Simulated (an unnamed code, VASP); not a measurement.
# Nb3Al: results and run times by method

The system is a crystal of composition Nb3Al.

Cell: 8 atoms, space group Pm-3n, edges of 5.197 Å, angles of 90°, 17.54 Å³ per atom. Single points with forces, stress, bands on a path, DOS, Bader charges, populations and fields on a grid, run with the unnamed code. Settings: an 8×8×8 k mesh; no spin polarisation. Hardware for each run: 2 threads of an Intel Xeon 6975P-C (Granite Rapids).

| Method | Basis | Gap (eV) | Pressure (GPa) | Wall time |
| --- | --- | --- | --- | --- |
| PBE | PAW, 420 eV | none | 0.0 | 34 s |
| PBEsol | PAW, 420 eV | none | −5.0 | 38 s |
| r²SCAN | PAW, 500 eV | none | −1.3 | 51 s |

No ratio to PBE is drawn for r²SCAN, since the runs differ in settings.

Another cell: 8 atoms, space group Pm-3n, edges of 4.987 Å, angles of 90°, 15.51 Å³ per atom. Single point, run with VASP 6.6.1. Settings: plane waves to 400 eV with PAW (Al, Nb_sv); a 2×2×2 k mesh; no spin polarisation. HSE06 result: no gap, pressure 21.2 GPa.

Each step of the HSE06 run was launched with `mpirun -np 1 vasp_std > vasp.out`.

Each time is the wall time of a single run on a host shared with other jobs, which makes it rough. The times of the unnamed code are those of a development build of December 2026. The 2×2×2 mesh is coarse, and a denser one would cost more. The results hold for the settings shown, and need not be converged.
